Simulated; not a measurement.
# Timings for C2H3AlBrK: SVWN5, B2PLYP and more

C2H3AlBrK (SMILES C#[C][AlH2].[K][Br]) has 8 atoms, and is taken here as neutral and with spin multiplicity 1. A run at the B2PLYP/def2-TZVP level (198 basis functions) needed 19 s, on 1 thread of an Intel Xeon at 2.7 GHz. Every run below took under a minute.

Neighbour distances include: K–Br 2.85 Å, Al–C 1.94 Å, C–C 1.21 Å, Al–H 1.55 Å. No bond of normal length joins KBr and C2H3Al, which come within 3.46 Å. Single points, computed with an electronic-structure code. Each one ran with 1 thread of an Intel Xeon at 2.7 GHz.
- SVWN5 (pcseg-1, 112 functions): 2.4 s; energy −3487.09746 hartree
- BHLYP (def2-TZVP, 198 functions): 15 s; energy −3494.52419 hartree
- PBE0 (def2-TZVP, 198 functions): 12 s; energy −3493.87683 hartree
- ωB97X (def2-TZVP, 198 functions): 27 s; energy −3494.57079 hartree
- B2PLYP (def2-TZVP, 198 functions; 21 frozen orbitals): 19 s; energy −3493.84853 hartree

With matching settings and hardware, B2PLYP/def2-TZVP took about 1.3 times as long as BHLYP/def2-TZVP.

The B2PLYP/def2-TZVP run was launched with `dft run in.yaml --threads 1 --pin off --max-ram 2610MiB --events-out events.jsonl --progress --plain --runs-dir runs`.

Each time is the wall time of a single run on a shared host, where other jobs can slow it. The program was a development build of December 2026, and later builds may differ in speed. Unless noted, its times include a search for a lower state from other starts. The results hold for the settings shown, and need not be converged.
